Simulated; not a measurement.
# What PBE and CCSD(T) cost for C6H10O

C6H10O has 17 atoms, and is taken here with a charge of +1 and with spin multiplicity 2. A run at the CCSD(T)/def2-TZVPP level (357 basis functions) took 2.1 min, on one NVIDIA H100 GPU and 2 threads of an AMD EPYC 7R13 (Zen 3). Every run below took under five minutes.

Neighbour distances: C–O 1.21 Å, C–C 1.51 to 1.53 Å, C–H 1.09 to 1.10 Å. Single points, computed with an electronic-structure code. Settings: unrestricted. Hardware for each run: one NVIDIA H100 GPU and 2 threads of an AMD EPYC 7R13 (Zen 3).

| Method | Basis | Energy (hartree) | Correlation energy (hartree) | Wall time | Notes |
| --- | --- | --- | --- | --- | --- |
| PBE-D4 | def2-TZVPP (357 functions) | −309.29919 | – | 16 s |  |
| r²SCAN-D4 | def2-TZVPP (357 functions) | −309.50833 | – | 12 s |  |
| B3LYP-D4 | def2-TZVPP (357 functions) | −309.70422 | – | 9.0 s |  |
| PBE0-D4 | def2-TZVPP (357 functions) | −309.32432 | – | 7.5 s |  |
| ωB97M-V | def2-TZVPP (357 functions) | −309.53339 | – | 8.5 s |  |
| B2PLYP | def2-TZVPP (357 functions) | −309.40214 | – | 7.5 s | 7 frozen orbitals |
| MP2 | def2-QZVPP (699 functions) | −308.99018 | −1.24798 | 16 s | 7 frozen orbitals |
| CCSD(T) | def2-TZVPP (357 functions) | −309.02321 | −1.29484 | 2.1 min | 7 frozen orbitals |

No ratio to PBE-D4/def2-TZVPP is drawn for the higher levels, because of different settings or searches for a lower state.

Another geometry was used too. Neighbour distances: C–O 1.19 Å, C–C 1.52 to 1.54 Å, C–H 1.10 to 1.11 Å. Single points, computed with an electronic-structure code. Settings: def2-SVP (148 functions); unrestricted. Each run used 8 threads of an Arm Neoverse V2.

| Method | Energy (hartree) | Correlation energy (hartree) | Wall time | Notes |
| --- | --- | --- | --- | --- |
| PBE | −308.94977 | – | 5.1 s |  |
| HF | −307.37881 | – | 0.90 s |  |
| RPA@PBE | −308.91759 | −1.62762 | 7.5 s | 7 frozen orbitals |

No ratio to PBE is drawn for RPA@PBE, because of searches for a lower state.

The CCSD(T)/def2-TZVPP run was launched with `dft run in.yaml --threads 2 --pin off --events-out ev --progress --plain --max-ram 32768MiB --backend cuda --devices 0, --max-vram 18GiB`.

Each time is the wall time of a single run on a shared host, where other jobs can slow it. Other jobs may have used the GPU too. The times of the program are those of a development build of December 2026. Unless noted, its times include a search for a lower state from other starts. Results belong to these settings; their convergence is not shown here.
